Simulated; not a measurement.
# Timings for CH4BSi: PBE, CCSD(T) and more

CH4BSi (SMILES B[Si]=C) has 7 atoms, and is taken here as neutral and with spin multiplicity 2. A run at the CCSD(T)/def2-TZVPP level (160 basis functions) finished in 95 s, on 2 threads of an Arm Neoverse N1. Every run below took under five minutes.

Neighbour distances: Si–C 1.69 Å, B–Si 1.90 Å, C–H 1.08 Å, B–H 1.19 Å. Single points, run with an electronic-structure code. Settings: def2-TZVPP (160 functions); unrestricted. Each one ran with 2 threads of an Arm Neoverse N1.

| Method | Energy (hartree) | Correlation energy (hartree) | Wall time | Notes |
| --- | --- | --- | --- | --- |
| PBE-D4 | −354.51301 | – | 5.5 s |  |
| r²SCAN-D4 | −354.68818 | – | 12 s |  |
| B3LYP-D4 | −354.79330 | – | 6.0 s |  |
| PBE0-D4 | −354.54864 | – | 6.0 s |  |
| ωB97M-V | −354.69081 | – | 18 s |  |
| CCSD(T) | −354.14267 | −0.42520 | 95 s | 7 frozen orbitals |

No ratio to PBE-D4 is drawn for the higher levels, because of different settings or searches for a lower state. ⟨S²⟩ of the unrestricted determinant reaches 0.93, against 0.75 for a pure spin state.

The CCSD(T) run was launched with `dft run in.yaml --threads 2 --pin off --events-out ev --progress --plain --max-ram 4352MiB`.

Each time is the wall time of a single run on a shared host, where other jobs can slow it. The times of the program are those of a development build of December 2026. Unless noted, its times include a search for a lower state from other starts. The results hold for the settings shown, and need not be converged.
